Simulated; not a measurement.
# Timings for CCl2GaN: PBE, PBE0 and more

CCl2GaN has 5 atoms, and is taken here as neutral and with spin multiplicity 3, which need not be its ground state. A run at the PBE0-D4/def2-TZVP level (184 basis functions) took 7.0 s, on 4 threads of an Intel Xeon Platinum 8488C (Sapphire Rapids). Every run below took under a minute.

Neighbour distances: Ga–Cl 2.13 Å, Ga–C 1.93 Å, C–N 1.17 Å. Single points, computed with an electronic-structure code. Settings: def2-TZVP (184 functions); unrestricted; no search from other starts. Hardware for each run: 4 threads of an Intel Xeon Platinum 8488C (Sapphire Rapids).
- PBE-D4 (started from an earlier run): 5.5 s; energy −2937.32075 hartree
- r²SCAN-D4 (started from an earlier run): 13 s; energy −2937.96724 hartree
- PBE0-D4: 7.0 s; energy −2937.42159 hartree

No ratio to PBE-D4 is drawn for r²SCAN-D4 or PBE0-D4, because of different settings or a start from an earlier run.

The PBE0-D4 run was launched with `dft run in.yaml --threads 4 --pin off --events-out ev --progress --plain --max-ram 3916MiB`.

Times are wall-clock times, each measured once on a shared host, where other jobs can slow it. The times of the program are those of a development build of December 2026. The results hold for the settings shown, and need not be converged.
